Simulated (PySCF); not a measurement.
# The cost of calculations on C2DyN2

C2DyN2 has 5 atoms, and is taken here with a charge of +2 and with spin multiplicity 1. A run at the M06-L level (86 basis functions) took 5.5 s in PySCF, on 2 threads of an Intel Xeon Platinum 8581C (Emerald Rapids), building on an earlier run. Every run below took under ten seconds.

Neighbour distances: Dy–N 3.28 Å, Dy–C 2.10 Å, C–N 1.18 Å. Single points with forces, computed with PySCF 2.14.0. Settings: Dy lcecp-2-SVP with ECP54, C def2-SVP, N def2-SVP (86 functions); density fitting; 8 f electrons in the core, outside the multiplicity; started from an earlier run. Each run used 2 threads of an Intel Xeon Platinum 8581C (Emerald Rapids).

| Method | Energy (hartree) | HOMO–LUMO gap (eV) | Wall time |
| --- | --- | --- | --- |
| BLYP | −228.65173 | 2.31 | 4.9 s |
| M06-L | −228.67882 | 2.80 | 5.5 s |

No ratio is drawn from the two times, because of a start from an earlier run.

The M06-L run was launched with `OMP_NUM_THREADS=2 python run.py`.

Times are wall-clock times, each measured once on a host shared with other jobs, which makes it rough. Results belong to these settings; their convergence is not shown here.
